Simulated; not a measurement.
# CH3AlF2Ga at 4 levels of theory: results, times and hardware

CH3AlF2Ga (SMILES [CH3][Ga+][Al]([F])[F]) has 8 atoms, and is taken here with a charge of +1 and with spin multiplicity 1. A run at the CCSD(T)/def2-SVP level (107 basis functions) needed 9.3 s, on 2 threads of an Intel Xeon Platinum 8259CL (Cascade Lake). Every run below took under a minute.

Neighbour distances: Ga–Al 2.53 Å, Ga–C 1.92 Å, Al–F 1.64 Å, C–H 1.10 Å. Single points, computed with an electronic-structure code. Each run used 2 threads of an Intel Xeon Platinum 8259CL (Cascade Lake).
- PBE0 (def2-TZVPD, 241 functions; also forces): 9.9 s; energy −2406.28263 hartree, HOMO–LUMO gap 5.76 eV
- MP2 (def2-TZVPP, 225 functions; 17 frozen orbitals): 6.0 s; energy −2404.63864 hartree, correlation energy −0.94122 hartree
- CCSD(T) (def2-SVP, 107 functions; 17 frozen orbitals): 9.3 s; energy −2403.85013 hartree, correlation energy −0.79345 hartree

No ratio to PBE0/def2-TZVPD is drawn for MP2/def2-TZVPP or CCSD(T)/def2-SVP, since the runs differ in settings.

Another geometry was used too. Neighbour distances: Ga–Al 2.55 Å, Ga–C 2.07 Å, Al–F 1.63 to 1.65 Å, C–H 1.09 to 1.10 Å. Single point, computed with an electronic-structure code. Settings: def2-SVP (107 functions); no search from other starts. r²SCAN-D4 took 1.9 s on 2 threads of an Intel Xeon Platinum 8259CL (Cascade Lake). Result: energy −2406.10291 hartree, HOMO–LUMO gap 3.97 eV.

The CCSD(T)/def2-SVP run was launched with `dft run input.yaml --threads 2 --pin off --max-ram 4350MiB --events-out events.jsonl --progress --plain --runs-dir runs`.

Each time is the wall time of a single run on a shared host, where other jobs can slow it. The program was a development build of December 2026, and later builds may differ in speed. Unless noted, its times include a search for a lower state from other starts. Results belong to these settings; their convergence is not shown here.
